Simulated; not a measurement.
# Mg5Cd11Te16: results and run times by method

The system is a periodic cell of composition Mg5Cd11Te16. A run at the HSE06 level (128 atoms, 1×1×1 k mesh) finished in 8.3 min, on one NVIDIA GB300 GPU and 8 threads of an Arm Neoverse V2. Every run below took under ten minutes.

Cell: 128 atoms, space group P1, edges of 18.306 Å, angles of 60°, 33.89 Å³ per atom. Single points with forces, populations and analysis of states, computed with an electronic-structure code. Settings: a 1×1×1 k mesh; no spin polarisation. Each one ran with one NVIDIA GB300 GPU and 8 threads of an Arm Neoverse V2.
- r²SCAN (plane waves to 500 eV with PAW): 27 s; gap 1.77 eV, largest force 0.154 eV/Å
- HSE06 (plane waves to 420 eV with PAW): 8.3 min; gap 2.11 eV, largest force 0.156 eV/Å

No cost ratio is given, since the runs differ in settings.

The HSE06 run was launched with `dft run in.yaml --threads 8 --pin off --max-ram 118750MiB --runs-dir r --events-out ev --progress --plain --backend cuda --devices 0,`.

Times are wall-clock times, each measured once on a host shared with other jobs, which makes it rough. Other jobs may have used the GPU too. The times of the program are those of a development build of December 2026. Gaps are read on the k mesh, which can miss the band edges. The results hold for the settings shown, and need not be converged.
